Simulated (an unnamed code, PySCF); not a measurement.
Timings for C3H8N2Si2: r²SCAN and more

C3H8N2Si2 (SMILES [SiH3]c1ccn([SiH3])n1) has 15 atoms, and is taken here as neutral and with spin multiplicity 1.

Neighbour distances include: Si–N 1.75 Å, Si–C 1.87 Å, N–N 1.34 Å, C–N 1.32 to 1.36 Å. Single points, run with the unnamed code. Hardware for each run: 4 threads of an Arm Neoverse V1.

Method     Basis                     Energy (hartree)  Wall time  Notes
r²SCAN-D4  def2-SVP (146 functions)  −807.07134        2.3 s      no search from other starts
HF         STO-3G (51 functions)     −795.57291        0.20 s

No ratio is drawn from the two times, since the runs differ in settings.

Neighbour distances include: Si–N 1.75 Å, Si–C 1.87 Å, N–N 1.34 Å, C–N 1.32 to 1.36 Å. NMR calculation, computed with PySCF 2.14.0 (with in-house routines). Settings: pcSseg-1 (173 functions); density fitting; PBE0. Result: mean C shielding 49.1 ppm, mean H shielding 26.26 ppm, HOMO–LUMO gap 7.32 eV.

The r²SCAN-D4/def2-SVP run was launched with:
    dft run input.yaml --threads 4 --pin off --max-ram 7830MiB --events-out events.jsonl --progress --plain --runs-dir runs

Times are wall-clock times, each measured once on a shared host, where other jobs can slow it. The unnamed code was a development build of December 2026, and later builds may differ in speed. Unless noted, its times include a search for a lower state from other starts. Results belong to these settings; their convergence is not shown here.
